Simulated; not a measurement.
# The cost of calculations on C4H2BrClS

C4H2BrClS (SMILES Clc1cscc1Br) has 9 atoms, and is taken here as neutral and with spin multiplicity 1. A run at the CCSD(T)/def2-SVP level (134 basis functions) took 32 s, on 2 threads of an Arm Neoverse V2. Every run below took under a minute.

Neighbour distances include: C–Br 1.89 Å, C–Cl 1.73 Å, C–S 1.73 Å, C–C 1.37 to 1.44 Å. Single points, computed with an electronic-structure code. Each run used 2 threads of an Arm Neoverse V2.
- MP2 (def2-TZVPP, 284 functions; 23 frozen orbitals): 12 s; energy −3583.39912 hartree, correlation energy −1.27037 hartree
- CCSD(T) (def2-SVP, 134 functions; 23 frozen orbitals): 32 s; energy −3582.43328 hartree, correlation energy −1.09200 hartree

No ratio is drawn from the two times, since the runs differ in settings.

Another geometry was used too. Neighbour distances include: C–Br 1.88 Å, C–Cl 1.71 Å, C–S 1.72 Å, C–C 1.36 to 1.42 Å. Single point, run with an electronic-structure code. Settings: def2-SVP (134 functions); no search from other starts. r²SCAN-D4 took 3.0 s on 2 threads of an Arm Neoverse V2. Result: energy −3585.31717 hartree, HOMO–LUMO gap 4.63 eV.

The CCSD(T)/def2-SVP run was launched with `dft run input.yaml --threads 2 --pin off --max-ram 5220MiB --events-out events.jsonl --progress --plain --runs-dir runs`.

Times are wall-clock times, each measured once on a shared host, where other jobs can slow it. The times of the program are those of a development build of December 2026. Unless noted, its times include a search for a lower state from other starts. Results belong to these settings; their convergence is not shown here.
